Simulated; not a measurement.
Nb2In3Br2: results and run times by method

The system is a crystal of composition Nb2In3Br2. A run at the r²SCAN level (7 atoms, 12×12×4 k mesh) needed 2.7 min, on 1 thread of an Arm Neoverse V1. Every run below took under five minutes.

Cell: 7 atoms, space group P3m1, edges of 4.578, 4.578 and 11.988 Å, angles of 90°, 90° and 120°, 31.08 Å³ per atom. Single points with forces and stress, computed with an electronic-structure code. Settings: no spin polarisation. Hardware for each run: 1 thread of an Arm Neoverse V1.

Method  Basis        k mesh   Gap (eV)  Pressure (GPa)  Largest force (eV/Å)  Wall time
PBE     PAW, 420 eV  6×6×2    none      0.0             0.044                 13 s
r²SCAN  PAW, 500 eV  12×12×4  none      −1.3            0.147                 2.7 min

No cost ratio is given, since the runs differ in settings.

The r²SCAN run was launched with:
    dft run input.yaml --threads 1 --pin off --max-ram 2560MiB --backend cpu --events-out ev --progress --plain --runs-dir out

Times are wall-clock times, each measured once on a host shared with other jobs, which makes it rough. The program was a development build of December 2026, and later builds may differ in speed. The results hold for the settings shown, and need not be converged.
